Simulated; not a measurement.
# GaAlHF at 10 levels of theory: results, times and hardware

GaAlHF has 4 atoms, and is taken here as neutral and with spin multiplicity 5, which need not be its ground state. A run at the CCSDT(Q)/cc-pVDZ level (64 basis functions) finished in 3.3 min, on 1 thread of an Intel Xeon at 2.5 GHz.

Neighbour distances: Ga–Al 2.49 Å, Ga–F 1.77 Å, Ga–H 1.57 Å. Single points, run with an electronic-structure code. Settings: cc-pVDZ (64 functions); unrestricted. Hardware for each run: 1 thread of an Intel Xeon at 2.5 GHz.

| Method | Energy (hartree) | Correlation energy (hartree) | Dipole (D) | Wall time | Notes |
| --- | --- | --- | --- | --- | --- |
| PBE | −2267.00694 | – | – | 14 s |  |
| r²SCAN | −2267.45895 | – | 1.84 | 11 s | also forces |
| HF | −2265.04105 | – | – | 5.0 s |  |
| B3LYP | −2267.58491 | – | – | 7.5 s |  |
| r²SCAN0 | −2267.41188 | – | – | 14 s |  |
| r²SCANh | −2267.43956 | – | – | 12 s |  |
| B2PLYP | −2266.90847 | – | – | 8.5 s | 20 frozen orbitals |
| RPA@PBE | −2265.44677 | −0.47278 | – | 23 s | 20 frozen orbitals |
| CCSD(T) | −2265.32479 | −0.28374 | – | 53 s | 20 frozen orbitals; also forces |
| CCSDT(Q) | −2265.32662 | −0.28556 | – | 3.3 min | 20 frozen orbitals |

No ratio to PBE is drawn for the higher levels, because of different settings or searches for a lower state. CCSDT(Q) lies 1.83 millihartree below CCSD(T).

The CCSDT(Q) run was launched with `dft run in.yaml --threads 1 --pin off --events-out ev --progress --plain --max-ram 2393MiB`.

Each time is the wall time of a single run on a host shared with other jobs, which makes it rough. The program was a development build of December 2026, and later builds may differ in speed. Unless noted, its times include a search for a lower state from other starts. The results hold for the settings shown, and need not be converged.
